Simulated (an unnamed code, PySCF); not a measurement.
# What CCSD(T) cost for C2HClOS

C2HClOS (SMILES S=C1OC1Cl) has 6 atoms, and is taken here as neutral and with spin multiplicity 1. A run at the CCSD(T)/def2-TZVPP level (191 basis functions) needed 59 s in the unnamed code, on 2 threads of an Arm Neoverse V2.

Neighbour distances include: C–Cl 1.73 Å, C–S 1.58 Å, C–O 1.33 to 1.46 Å, C–C 1.44 Å. Single points, computed with the unnamed code. Each one ran with 2 threads of an Arm Neoverse V2.

| Method | Basis | Energy (hartree) | Correlation energy (hartree) | HOMO–LUMO gap (eV) | Dipole (D) | Wall time | Notes |
| --- | --- | --- | --- | --- | --- | --- | --- |
| BLYP-D4 | def2-TZVPP (191 functions) | −1010.43098 | – | 2.98 | – | 1.9 s |  |
| revPBE-D4 | def2-TZVPP (191 functions) | −1010.27986 | – | 3.01 | – | 1.9 s |  |
| B97M-V | def2-TZVPP (191 functions) | −1010.21140 | – | 3.49 | – | 8.5 s |  |
| r²SCAN-D4 | def2-TZVPP (191 functions) | −1010.31787 | – | 3.35 | 1.95 | 5.5 s | also forces |
| HSE06-D4 | def2-TZVPP (191 functions) | −1009.97442 | – | 4.34 | – | 3.0 s |  |
| PBE0-D4 | def2-TZVPP (191 functions) | −1009.99668 | – | 5.12 | – | 2.8 s |  |
| r²SCAN0-D4 | def2-TZVPP (191 functions) | −1010.28065 | – | 5.35 | – | 5.0 s |  |
| B2PLYP | def2-TZVPP (191 functions) | −1010.08130 | – | – | – | 4.7 s | 13 frozen orbitals |
| MP2 | def2-QZVPP (341 functions) | −1009.21999 | −0.97678 | – | – | 14 s | 13 frozen orbitals |
| RPA@PBE | def2-TZVPP (191 functions) | −1009.57066 | −1.42056 | – | – | 4.1 s | 13 frozen orbitals |
| CCSD(T) | def2-TZVPP (191 functions) | −1009.19088 | −0.97794 | – | – | 59 s | 13 frozen orbitals |

At the same numerical settings on the same kind of machine, B2PLYP/def2-TZVPP took about 2.4 times as long as BLYP-D4/def2-TZVPP, RPA@PBE/def2-TZVPP about 2.1 times and CCSD(T)/def2-TZVPP about 30 times. No ratio to BLYP-D4/def2-TZVPP is drawn for r²SCAN-D4/def2-TZVPP or MP2/def2-QZVPP, since the runs differ in settings.

Neighbour distances include: C–Cl 1.73 Å, C–S 1.58 Å, C–O 1.33 to 1.46 Å, C–C 1.44 Å. Single points, computed with PySCF 2.14.0. Hardware for each run: 1 thread of an Intel Xeon Platinum 8259CL (Cascade Lake).

| Method | Basis | Energy (hartree) | Correlation energy (hartree) | HOMO–LUMO gap (eV) | Dipole (D) | Notes |
| --- | --- | --- | --- | --- | --- | --- |
| PBE | pcseg-2 (172 functions) | −1009.95016 | – | 2.99 | 1.91 | also forces |
| HF | def2-SVP (83 functions) | −1007.73152 | – | 11.90 | 2.37 | also forces |
| PBE0 | def2-SVP (83 functions) | −1009.51851 | – | 5.19 | 1.98 | also forces |
| CCSD(T) | 6-311G** (112 functions) | −1008.97083 | −0.79813 | – | – | 13 frozen orbitals |

The CCSD(T)/def2-TZVPP run was launched with `dft run in.yaml --threads 2 --pin off --events-out ev --progress --plain --max-ram 4352MiB`.

Times are wall-clock times, each measured once on a shared host, where other jobs can slow it. The times of the unnamed code are those of a development build of December 2026. Unless noted, its times include a search for a lower state from other starts. The results hold for the settings shown, and need not be converged.
